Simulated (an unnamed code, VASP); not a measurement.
# How long does HSE06 take for K2Sn2O3?

The system is a crystal of composition K2Sn2O3. A run at the HSE06 level (7 atoms, 2×2×2 k mesh) needed 15 min in VASP, with 1 MPI rank on an Intel Xeon Platinum 8375C (Ice Lake).

Starting cell: 7 atoms, space group R-3m, edges of 5.900 Å, angles of 61.1°, 21.28 Å³ per atom. Relaxations of cell and atoms, computed with the unnamed code. Settings: a 6×6×6 k mesh; no spin polarisation.
- PBE (plane waves to 420 eV with PAW): relaxed volume 22.31 Å³/atom, gap 1.22 eV
- r²SCAN (plane waves to 500 eV with PAW (an earlier set)): relaxed volume 21.26 Å³/atom, gap 1.35 eV

Another cell: 7 atoms, space group R-3m, edges of 5.927 Å, angles of 61.1°, 21.57 Å³ per atom. Single point with forces and stress, run with VASP 6.6.1. Settings: plane waves to 520 eV with PAW (K_sv, O, Sn_d); a 2×2×2 k mesh; no spin polarisation. HSE06 took 15 min with 1 MPI rank on an Intel Xeon Platinum 8375C (Ice Lake). Result: gap 1.81 eV, pressure 0.4 GPa, largest force 0.043 eV/Å.

The time of HSE06 includes a first step with PBE, which took 40 s.

Each step of the HSE06 run was launched with `mpirun -np 1 vasp_std > vasp.out`.

Each time is the wall time of a single run on a host shared with other jobs, which makes it rough. The unnamed code was a development build of December 2026. Gaps are read on the k mesh, which can miss the band edges. The results hold for the settings shown, and need not be converged.
